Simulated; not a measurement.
# Al2O3: results and run times by method

The system is a periodic cell of composition Al2O3. A run at the HSE06 level (120 atoms, 1×1×1 shifted k mesh) took 9.4 min, on 7 threads of an Arm Neoverse V2. Every run below took under ten minutes.

Cell: 120 atoms, space group P1, edges of 9.853, 9.853 and 13.014 Å, angles of 90°, 90° and 120°, 9.12 Å³ per atom. Single points with forces, populations and analysis of states, computed with an electronic-structure code. Settings: a 1×1×1 shifted k mesh; no spin polarisation; symmetry off. Each run used 7 threads of an Arm Neoverse V2.

| Method | Basis | Gap (eV) | Largest force (eV/Å) | Wall time | Notes |
| --- | --- | --- | --- | --- | --- |
| PBEsol | PAW, 420 eV | 4.31 | 11.508 | 58 s | also stress |
| r²SCAN | PAW, 500 eV | 5.09 | 11.741 | 83 s |  |
| HSE06 | PAW, 420 eV | 6.08 | 11.679 | 9.4 min |  |

No ratio to PBEsol is drawn for r²SCAN or HSE06, since the runs differ in settings. The gap is 1.77 eV wider with HSE06 than with PBEsol. The forces show that the atoms are well away from equilibrium.

Times are wall-clock times, each measured once on a host shared with other jobs, which makes it rough. The program was a development build of December 2026, and later builds may differ in speed. Gaps are read on the k mesh, which can miss the band edges. The 1×1×1 mesh is coarse, and a denser one would cost more. The results hold for the settings shown, and need not be converged.
